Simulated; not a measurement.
# SnGeNH5F: results and run times by method

SnGeNH5F has 9 atoms, and is taken here with a charge of +1 and with spin multiplicity 1. A run at the r²SCAN-D4/def2-SVP level (111 basis functions) took 1.4 s, on 2 threads of an Intel Xeon Platinum 8375C (Ice Lake).

Neighbour distances include: Sn–F 2.39 Å, Ge–F 2.08 Å, Ge–N 1.78 Å, Sn–H 1.94 Å. No bond of normal length joins SnGeNH3F, H and H, which come within 0.87 Å. Single points, run with an electronic-structure code. Each run used 2 threads of an Intel Xeon Platinum 8375C (Ice Lake).
- r²SCAN-D4 (def2-SVP, 111 functions; no search from other starts; core potential): 1.4 s; energy −2448.25742 hartree, HOMO–LUMO gap 2.40 eV
- HF (STO-3G, 60 functions): 0.62 s; energy −8169.47043 hartree

No cost ratio is given, since the runs differ in settings.

The r²SCAN-D4/def2-SVP run was launched with `dft run input.yaml --threads 2 --pin off --max-ram 4350MiB --events-out events.jsonl --progress --plain --runs-dir runs`.

Each time is the wall time of a single run on a shared host, where other jobs can slow it. The times of the program are those of a development build of December 2026. Unless noted, its times include a search for a lower state from other starts. The results hold for the settings shown, and need not be converged.
